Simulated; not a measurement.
# The cost of calculations on Al2NH2F2

Al2NH2F2 (SMILES [F][Al]([F])[NH][AlH]) has 7 atoms, and is taken here as neutral and with spin multiplicity 2. A run at the CCSD(T)/def2-SVP level (88 basis functions) finished in 15 s, on 2 threads of an Intel Xeon Platinum 8259CL (Cascade Lake). Every run below took under a minute.

Neighbour distances: Al–F 1.65 Å, Al–N 1.77 to 1.81 Å, Al–H 1.61 Å, N–H 1.02 Å. Single points, computed with an electronic-structure code. Settings: unrestricted. Hardware for each run: 2 threads of an Intel Xeon Platinum 8259CL (Cascade Lake).

| Method | Basis | Energy (hartree) | Correlation energy (hartree) | Wall time | Notes |
| --- | --- | --- | --- | --- | --- |
| MP2 | def2-TZVPP (205 functions) | −739.50288 | −0.83978 | 9.0 s | 13 frozen orbitals |
| CCSD(T) | def2-SVP (88 functions) | −738.84003 | −0.67578 | 15 s | 13 frozen orbitals |

No cost ratio is given, since the runs differ in settings.

The CCSD(T)/def2-SVP run was launched with `dft run input.yaml --threads 2 --pin off --max-ram 4350MiB --events-out events.jsonl --progress --plain --runs-dir runs`.

Each time is the wall time of a single run on a shared host, where other jobs can slow it. The times of the program are those of a development build of December 2026. Unless noted, its times include a search for a lower state from other starts. The results hold for the settings shown, and need not be converged.
